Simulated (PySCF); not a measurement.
Timings for C2H6F2Si2: PBE, B3LYP and more

C2H6F2Si2 has 12 atoms, and is taken here as neutral and with spin multiplicity 1. An NMR calculation at the B3LYP/pcSseg-1 level (146 basis functions) finished in 12 s in PySCF, on 1 thread of an Arm Neoverse V2.

Neighbour distances include: Si–Si 2.73 Å, Si–C 1.90 to 1.95 Å, C–F 1.36 Å, Si–H 1.49 Å. NMR calculations, computed with PySCF 2.14.0 (with in-house routines). Settings: pcSseg-1 (146 functions); density fitting.

Method  Mean C shielding (ppm)  Mean H shielding (ppm)  HOMO–LUMO gap (eV)  Wall time  Hardware
BP86    116.2                   27.66                   4.78                15 s       1 thread, Arm Neoverse V2
PBE     116.9                   27.58                   4.71                16 s       1 thread, Arm Neoverse V2
B3LYP   116.4                   27.97                   6.50                12 s       1 thread, Arm Neoverse V2
PBE0    123.8                   27.76                   6.89                13 s       1 thread, Arm Neoverse V1

On like hardware and at like settings, B3LYP took about 0.73 times as long as PBE. A ratio under one can come from fewer iterations or a quieter host. No ratio to PBE is drawn for PBE0, since the runs differ in hardware.

Each time is the wall time of a single run on a host shared with other jobs, which makes it rough. Results belong to these settings; their convergence is not shown here.
